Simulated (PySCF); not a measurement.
# C9H25N3Si at 2 levels of theory: results, times and hardware

C9H25N3Si (SMILES CC(C)N[SiH](NC(C)C)NC(C)C) has 38 atoms, and is taken here as neutral and with spin multiplicity 1. An NMR calculation at the B3LYP/pcSseg-1 level (353 basis functions) needed 94 s in PySCF, on 2 threads of an Intel Xeon Platinum 8375C (Ice Lake).

Neighbour distances include: Si–N 1.73 Å, C–N 1.45 Å, C–C 1.52 to 1.53 Å, Si–H 1.50 Å. NMR calculations, run with PySCF 2.14.0 (with in-house routines). Settings: pcSseg-1 (353 functions); density fitting. Each one ran with 2 threads of an Intel Xeon Platinum 8375C (Ice Lake).
- B3LYP: 94 s; mean C shielding 143.8 ppm, mean H shielding 29.89 ppm, HOMO–LUMO gap 6.76 eV
- PBE0 (also fields on a grid): 1.9 min; mean C shielding 150.1 ppm, mean H shielding 29.78 ppm, HOMO–LUMO gap 7.29 eV

No cost ratio is given, since the runs differ in settings.

Times are wall-clock times, each measured once on a host shared with other jobs, which makes it rough. The results hold for the settings shown, and need not be converged.
